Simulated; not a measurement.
# Timings for CH5ClN2Si: BLYP, CCSD(T) and more

CH5ClN2Si (SMILES NC(Cl)=N[SiH3]) has 10 atoms, and is taken here as neutral and with spin multiplicity 1. A run at the CCSD(T)/def2-TZVPP level (247 basis functions) needed 87 s, on 4 threads of an AMD EPYC 7B13 (Zen 3). Every run below took under five minutes.

Neighbour distances include: C–Cl 1.80 Å, Si–N 1.72 Å, C–N 1.24 to 1.34 Å, Si–H 1.48 to 1.49 Å. Single points, computed with an electronic-structure code. Hardware for each run: 4 threads of an AMD EPYC 7B13 (Zen 3).

| Method | Basis | Energy (hartree) | Correlation energy (hartree) | HOMO–LUMO gap (eV) | Dipole (D) | Wall time | Notes |
| --- | --- | --- | --- | --- | --- | --- | --- |
| BLYP-D4 | def2-TZVPP (247 functions) | −900.38140 | – | 5.25 | – | 1.8 s |  |
| revPBE-D4 | def2-TZVPP (247 functions) | −900.25442 | – | 5.28 | – | 1.7 s |  |
| B97M-V | def2-TZVPP (247 functions) | −900.20565 | – | 5.97 | – | 6.0 s |  |
| r²SCAN-D4 | def2-TZVPP (247 functions) | −900.28001 | – | 5.77 | 2.97 | 3.4 s | also forces |
| BHLYP-D4 | def2-TZVPP (247 functions) | −900.33523 | – | 9.88 | – | 2.6 s |  |
| HSE06-D4 | def2-TZVPP (247 functions) | −899.95246 | – | 6.79 | – | 2.7 s |  |
| PBE0-D4 | def2-TZVPP (247 functions) | −899.97496 | – | 7.57 | – | 2.6 s |  |
| PBE-QIDH | def2-TZVPP (247 functions) | −899.77503 | – | – | – | 4.4 s | 13 frozen orbitals |
| MP2 | def2-QZVPP (461 functions) | −899.19456 | −0.95265 | – | – | 15 s | 13 frozen orbitals |
| RPA@PBE | def2-TZVPP (247 functions) | −899.59676 | −1.44911 | – | – | 3.8 s | 13 frozen orbitals |
| CCSD(T) | def2-TZVPP (247 functions) | −899.17949 | −0.96631 | – | – | 87 s | 13 frozen orbitals |

With matching settings and hardware, PBE-QIDH/def2-TZVPP took about 2.5 times as long as BLYP-D4/def2-TZVPP, RPA@PBE/def2-TZVPP about 2.1 times and CCSD(T)/def2-TZVPP about 49 times. No ratio to BLYP-D4/def2-TZVPP is drawn for r²SCAN-D4/def2-TZVPP or MP2/def2-QZVPP, since the runs differ in settings.

The CCSD(T)/def2-TZVPP run was launched with `dft run in.yaml --threads 4 --pin off --events-out ev --progress --plain --max-ram 10444MiB`.

Times are wall-clock times, each measured once on a shared host, where other jobs can slow it. The program was a development build of December 2026, and later builds may differ in speed. Unless noted, its times include a search for a lower state from other starts. Results belong to these settings; their convergence is not shown here.
